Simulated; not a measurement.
What PBE and CCSD(T) cost for C2Cl2NiO2

C2Cl2NiO2 has 7 atoms, and is taken here as neutral and with spin multiplicity 3, which need not be its ground state. A run at the CCSD(T)/def2-SVP level (123 basis functions) needed 1.8 min, on 4 threads of an Arm Neoverse V1, building on an earlier run. Every run below took under five minutes.

Neighbour distances: Ni–Cl 2.19 Å, Ni–C 1.97 Å, C–O 1.13 Å. Single points, run with an electronic-structure code. Settings: unrestricted; no search from other starts; started from an earlier run. Each run used 4 threads of an Arm Neoverse V1.

Method     Basis                      Energy (hartree)  Correlation energy (hartree)  Dipole (D)  Wall time  Notes
PBE-D4     def2-TZVP (243 functions)  −2654.77663       –                             3.15        6.0 s      also forces
r²SCAN-D4  def2-TZVP (243 functions)  −2655.44221       –                             –           14 s
HF         def2-TZVP (243 functions)  −2651.56736       –                             –           25 s
PBE0-D4    def2-TZVP (243 functions)  −2654.81860       –                             –           31 s
ωB97M-V    def2-TZVP (243 functions)  −2655.43119       –                             –           77 s
PBE-QIDH   def2-TZVP (243 functions)  −2654.41792       –                             –           22 s       19 frozen orbitals
MP2        def2-TZVP (243 functions)  −2653.22215       −1.65477                      –           14 s       19 frozen orbitals
RPA@PBE    def2-TZVP (243 functions)  −2653.90932       −2.62197                      –           12 s       19 frozen orbitals
CCSD(T)    def2-SVP (123 functions)   −2652.02537       −1.25832                      –           1.8 min    19 frozen orbitals

No ratio to PBE-D4/def2-TZVP is drawn for the higher levels, since the runs differ in settings.

The CCSD(T)/def2-SVP run was launched with:
    dft run in.yaml --threads 4 --pin off --events-out ev --progress --plain --max-ram 8704MiB

Each time is the wall time of a single run on a host shared with other jobs, which makes it rough. The program was a development build of December 2026, and later builds may differ in speed. Results belong to these settings; their convergence is not shown here.
